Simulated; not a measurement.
AlSi8O16 at 3 levels of theory: results, times and hardware

The system is a supercell of composition AlSi8O16 with a charge of +2 per cell. A run at the HSE06 level (25 atoms, 1×1×1 shifted k mesh) finished in 34 s, on 8 threads of an Arm Neoverse V1, building on an earlier run. Every run below took under a minute.

Cell: 25 atoms, edges of 8.726, 8.726 and 7.186 Å, angles of 65.7°, 65.7° and 48.6°, 14.65 Å³ per atom. Single points with forces, run with an electronic-structure code. Settings: a 1×1×1 shifted k mesh; spin-polarised; total moment held.

Method  Basis                         Gap (eV)  Largest force (eV/Å)  Net moment (μB)  Wall time  Hardware                                            Notes
PBE     PAW (an earlier set), 550 eV  1.30      0.035                 1.00             2.7 s      1 × NVIDIA H100 + 2 threads, AMD EPYC 7R13 (Zen 3)
r²SCAN  PAW (an earlier set), 500 eV  2.03      0.330                 1.00             2.8 s      1 × NVIDIA H100 + 2 threads, AMD EPYC 7R13 (Zen 3)
HSE06   PAW (an earlier set), 420 eV  2.46      0.392                 1.00             34 s       8 threads, Arm Neoverse V1                          started from an earlier run; also populations, field gradients and analysis of states
HSE06   PAW (an earlier set), 420 eV  2.46      0.392                 1.00             16 s       1 × NVIDIA H100 + 2 threads, AMD EPYC 7R13 (Zen 3)  started from an earlier run; also populations, field gradients and analysis of states

No ratio to PBE is drawn for r²SCAN, HSE06 (CPU) or HSE06 (GPU), since the runs differ in hardware or settings.

The HSE06 (CPU) run was launched with:
    dft run input.yaml --threads 8 --pin off --max-ram 19783MiB --backend cpu --events-out ev --progress --plain --runs-dir out

Each time is the wall time of a single run on a host shared with other jobs, which makes it rough. Other jobs may have used the GPU too. The program was a development build of December 2026, and later builds may differ in speed. With spin, its times can include a search for a lower state. Gaps lie between the cell's highest filled and lowest empty level on the k mesh. The 1×1×1 mesh is coarse, and a denser one would cost more. Results belong to these settings; their convergence is not shown here.
